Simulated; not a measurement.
# Ag6B: results and run times by method

Ag6B has 7 atoms, and is taken here with a charge of −1 and with spin multiplicity 1. A run at the PBE0-D4/def2-TZVPD level (277 basis functions) finished in 11 s, on 4 threads of an Intel Xeon 6975P-C (Granite Rapids).

Neighbour distances: Ag–Ag 2.81 to 2.95 Å, Ag–B 2.20 to 2.21 Å. Single points, run with an electronic-structure code. Settings: def2-TZVPD (277 functions); no search from other starts; core potential. Each run used 4 threads of an Intel Xeon 6975P-C (Granite Rapids).

| Method | Energy (hartree) | HOMO–LUMO gap (eV) | Wall time | Notes |
| --- | --- | --- | --- | --- |
| PBE-D4 | −907.06760 | 0.64 | 5.5 s | started from an earlier run |
| PBE0-D4 | −906.91272 | 1.64 | 11 s |  |
| r²SCANh-D4 | −907.16706 | 1.13 | 16 s | started from an earlier run |

No ratio to PBE-D4 is drawn for PBE0-D4 or r²SCANh-D4, because of different settings or a start from an earlier run. The highest filled level lies above zero in at least one run, where the extra charge is then held only by the finite basis.

The PBE0-D4 run was launched with `dft run in.yaml --threads 4 --pin off --events-out ev --progress --plain --max-ram 8704MiB`.

Each time is the wall time of a single run on a shared host, where other jobs can slow it. The program was a development build of December 2026, and later builds may differ in speed. The results hold for the settings shown, and need not be converged.
